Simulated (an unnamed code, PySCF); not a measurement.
# The cost of calculations on C4H5F2N

C4H5F2N (SMILES [H]N=C1CCC1(F)F) has 12 atoms, and is taken here as neutral and with spin multiplicity 1. A TDDFT calculation at the PBE0/def2-SVPD level (186 basis functions) finished in 27 s in PySCF, on 1 thread of an Arm Neoverse V1.

Neighbour distances include: C–F 1.36 Å, C–N 1.24 Å, C–C 1.52 to 1.54 Å, N–H 1.02 Å. TDDFT calculations with polarisability, computed with PySCF 2.14.0 (with in-house routines). Settings: density fitting. Each one ran with 1 thread of an Arm Neoverse V1.

| Method | Basis | Lowest singlet excitation (eV) | HOMO–LUMO gap (eV) | Wall time | Notes |
| --- | --- | --- | --- | --- | --- |
| LDA | IGLO-II (184 functions) | 4.37 | 3.98 | 15 s | 1 singlet |
| BLYP | def2-SVPD (186 functions) | 4.37 | 4.07 | 24 s | 1 singlet and 5 triplets |
| PBE0 | def2-SVPD (186 functions) | 4.67 | 6.61 | 27 s | 6 singlets and 2 triplets; also fields on a grid |

No ratio to LDA/IGLO-II is drawn for PBE0/def2-SVPD, since the runs differ in settings.

Another geometry was used too. Neighbour distances include: C–F 1.36 Å, C–N 1.24 Å, C–C 1.50 to 1.54 Å, N–H 1.02 Å. Single point, computed with the unnamed code. Settings: def2-SVP (123 functions); no search from other starts. r²SCAN-D4 result: energy −409.30937 hartree.

The r²SCAN-D4/def2-SVP run was launched with `dft run input.yaml --threads 2 --pin off --max-ram 4350MiB --events-out events.jsonl --progress --plain --runs-dir runs`.

Times are wall-clock times, each measured once on a shared host, where other jobs can slow it. The unnamed code was a development build of December 2026. Results belong to these settings; their convergence is not shown here.
